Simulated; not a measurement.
What r²SCAN and CCSD(T) cost for CH2AgN

CH2AgN has 5 atoms, and is taken here as neutral and with spin multiplicity 1. A run at the CCSD(T)/def2-TZVPP level (146 basis functions) finished in 12 s, on 1 thread of an Arm Neoverse V2. Every run below took under a minute.

Neighbour distances: Ag–C 2.10 Å, C–N 1.16 Å, Ag–H 1.64 Å, N–H 1.01 Å. Single points, computed with an electronic-structure code. Settings: core potential. Each run used 1 thread of an Arm Neoverse V2.

Method   Basis                       Energy (hartree)  Correlation energy (hartree)  HOMO–LUMO gap (eV)  Dipole (D)  Wall time  Notes
PBE0     def2-TZVPD (132 functions)  −240.91652        –                             4.73                7.74        2.9 s      also forces
CCSD(T)  def2-TZVPP (146 functions)  −240.64053        −1.06471                      –                   –           12 s       2 frozen orbitals

No ratio is drawn from the two times, since the runs differ in settings.

Another geometry was used too. Neighbour distances: Ag–C 2.00 Å, C–N 1.16 Å, Ag–H 1.56 Å, N–H 0.99 Å. Single point, computed with an electronic-structure code. Settings: def2-SVP (69 functions); no search from other starts; core potential. r²SCAN-D4 took 1.6 s on 1 thread of an Arm Neoverse V2. Result: energy −240.88028 hartree.

The CCSD(T)/def2-TZVPP run was launched with:
    dft run input.yaml --threads 1 --pin off --max-ram 2610MiB --events-out events.jsonl --progress --plain --runs-dir runs

Each time is the wall time of a single run on a shared host, where other jobs can slow it. The program was a development build of December 2026, and later builds may differ in speed. Unless noted, its times include a search for a lower state from other starts. Results belong to these settings; their convergence is not shown here.
